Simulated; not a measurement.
# What PBE and CCSD(T) cost for C4H6OSe

C4H6OSe (SMILES [SeH2].c1ccoc1) has 12 atoms, and is taken here as neutral and with spin multiplicity 1. A run at the CCSD(T)/def2-TZVPPD level (347 basis functions) finished in 15 s, on one NVIDIA H100 GPU and 2 threads of an AMD EPYC 7R13 (Zen 3). Every run below took under a minute.

Neighbour distances: C–O 1.35 Å, C–C 1.35 to 1.43 Å, Se–H 1.47 Å, C–H 1.08 Å. No bond of normal length joins C4H4O and H2Se, which come within 2.91 Å. Single points, computed with an electronic-structure code.

| Method | Basis | Energy (hartree) | Correlation energy (hartree) | HOMO–LUMO gap (eV) | Wall time | Hardware | Notes |
| --- | --- | --- | --- | --- | --- | --- | --- |
| PBE-D4 | def2-TZVPPD (347 functions) | −2632.23255 | – | – | 4.0 s | 1 × NVIDIA H100 + 2 threads, AMD EPYC 7R13 (Zen 3) |  |
| revPBE-D4 | def2-TZVPPD (347 functions) | −2632.63375 | – | – | 6.0 s | 1 × NVIDIA H100 + 2 threads, AMD EPYC 7R13 (Zen 3) |  |
| B97M-V | def2-TZVPPD (347 functions) | −2632.41342 | – | – | 4.0 s | 1 × NVIDIA H100 + 2 threads, AMD EPYC 7R13 (Zen 3) |  |
| r²SCAN-D4 | def2-TZVPPD (347 functions) | −2632.72724 | – | – | 6.0 s | 1 × NVIDIA H100 + 2 threads, AMD EPYC 7R13 (Zen 3) |  |
| HF | STO-3G (49 functions) | −2600.44133 | – | – | 0.30 s | 2 threads, AMD EPYC 7R13 (Zen 3) |  |
| B3LYP-D4 | def2-TZVPPD (347 functions) | −2632.92404 | – | – | 3.8 s | 1 × NVIDIA H100 + 2 threads, AMD EPYC 7R13 (Zen 3) |  |
| HSE06-D4 | def2-TZVPPD (347 functions) | −2632.31113 | – | – | 7.0 s | 1 × NVIDIA H100 + 2 threads, AMD EPYC 7R13 (Zen 3) |  |
| PBE0-D4 | def2-TZVPPD (347 functions) | −2632.32099 | – | 6.62 | 5.5 s | 1 × NVIDIA H100 + 2 threads, AMD EPYC 7R13 (Zen 3) |  |
| B2PLYP | def2-TZVPPD (347 functions) | −2632.30059 | – | – | 7.0 s | 1 × NVIDIA H100 + 2 threads, AMD EPYC 7R13 (Zen 3) | 14 frozen orbitals |
| MP2 | def2-QZVPPD (614 functions) | −2631.29872 | −1.52004 | – | 11 s | 1 × NVIDIA H100 + 2 threads, AMD EPYC 7R13 (Zen 3) | 14 frozen orbitals |
| CCSD(T) | def2-TZVPPD (347 functions) | −2630.96580 | −1.24387 | – | 15 s | 1 × NVIDIA H100 + 2 threads, AMD EPYC 7R13 (Zen 3) | 14 frozen orbitals |

No ratio to PBE-D4/def2-TZVPPD is drawn for the higher levels, because of different settings or a GPU on a shared host.

The CCSD(T)/def2-TZVPPD run was launched with `dft run in.yaml --threads 2 --pin off --events-out ev --progress --plain --max-ram 32768MiB --backend cuda --devices 0, --max-vram 18GiB`.

Times are wall-clock times, each measured once on a host shared with other jobs, which makes it rough. Other jobs may have used the GPU too. The times of the program are those of a development build of December 2026. Unless noted, its times include a search for a lower state from other starts. The results hold for the settings shown, and need not be converged.
